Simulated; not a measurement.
# How long does CCSD(T) take for B2Sb?

B2Sb has 3 atoms, and is taken here as neutral and with spin multiplicity 2. A run at the CCSD(T)/def2-TZVPP level (112 basis functions) needed 9.5 s, on 2 threads of an Intel Xeon 6975P-C (Granite Rapids), building on an earlier run. Every run below took under ten seconds.

Neighbour distances: B–Sb 2.03 Å, B–B 1.54 Å. Single points, computed with an electronic-structure code. Settings: unrestricted; no search from other starts; core potential; started from an earlier run. Each one ran with 2 threads of an Intel Xeon 6975P-C (Granite Rapids).
- PBE-D4 (def2-TZVP, 112 functions; also forces): 1.4 s; energy −289.70837 hartree, dipole 0.72 D
- revPBE-D4 (def2-TZVP, 112 functions): 1.1 s; energy −289.83705 hartree
- r²SCAN-D4 (def2-TZVP, 112 functions): 1.9 s; energy −289.85252 hartree
- PBE0-D4 (def2-TZVP, 112 functions): 1.4 s; energy −289.72036 hartree
- PBE-QIDH (def2-TZVP, 112 functions; 6 frozen orbitals): 1.9 s; energy −289.49491 hartree
- CCSD(T) (def2-TZVPP, 112 functions; 6 frozen orbitals): 9.5 s; energy −288.98424 hartree, correlation energy −0.47257 hartree

No ratio to PBE-D4/def2-TZVP is drawn for the higher levels, since the runs differ in settings. ⟨S²⟩ of the unrestricted determinant reaches 2.38, against 0.75 for a pure spin state. The T1 diagnostic reaches 0.049, so coupled cluster is less dependable here than usual.

The CCSD(T)/def2-TZVPP run was launched with `dft run in.yaml --threads 2 --pin off --events-out ev --progress --plain --max-ram 4352MiB`.

Times are wall-clock times, each measured once on a host shared with other jobs, which makes it rough. The times of the program are those of a development build of December 2026. Results belong to these settings; their convergence is not shown here.
